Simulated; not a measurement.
C4H3BF3NO at 4 levels of theory: results, times and hardware

C4H3BF3NO (SMILES Bc1ocnc1C(F)(F)F) has 13 atoms, and is taken here as neutral and with spin multiplicity 1. A run at the CCSD(T)/def2-SVP level (155 basis functions) finished in 3.4 min, on 2 threads of an Intel Xeon at 2.5 GHz (Skylake/Cascade Lake). Every run below took under five minutes.

Neighbour distances include: C–F 1.33 to 1.34 Å, C–O 1.33 to 1.39 Å, C–N 1.31 to 1.36 Å, C–C 1.39 to 1.51 Å. Single points, run with an electronic-structure code. Hardware for each run: 2 threads of an Intel Xeon at 2.5 GHz (Skylake/Cascade Lake).

Method   Basis                       Energy (hartree)  Correlation energy (hartree)  HOMO–LUMO gap (eV)  Dipole (D)  Wall time  Notes
PBE0     def2-SVPD (236 functions)   −607.50723        –                             5.54                2.80        20 s       also forces
MP2      def2-TZVPP (352 functions)  −607.63874        −1.88090                      –                   –           60 s       10 frozen orbitals
CCSD(T)  def2-SVP (155 functions)    −606.59430        −1.56260                      –                   –           3.4 min    10 frozen orbitals

No ratio to PBE0/def2-SVPD is drawn for MP2/def2-TZVPP or CCSD(T)/def2-SVP, since the runs differ in settings.

Another geometry was used too. Neighbour distances include: C–F 1.33 to 1.35 Å, C–O 1.32 to 1.36 Å, C–N 1.30 to 1.36 Å, C–C 1.39 to 1.49 Å. Single point, computed with an electronic-structure code. Settings: def2-SVP (155 functions); no search from other starts. r²SCAN-D4 took 8.4 s on 2 threads of an Intel Xeon at 2.5 GHz (Skylake/Cascade Lake). Result: energy −607.80998 hartree, HOMO–LUMO gap 4.05 eV.

The CCSD(T)/def2-SVP run was launched with:
    dft run input.yaml --threads 2 --pin off --max-ram 5220MiB --events-out events.jsonl --progress --plain --runs-dir runs

Each time is the wall time of a single run on a shared host, where other jobs can slow it. The times of the program are those of a development build of December 2026. Unless noted, its times include a search for a lower state from other starts. Results belong to these settings; their convergence is not shown here.
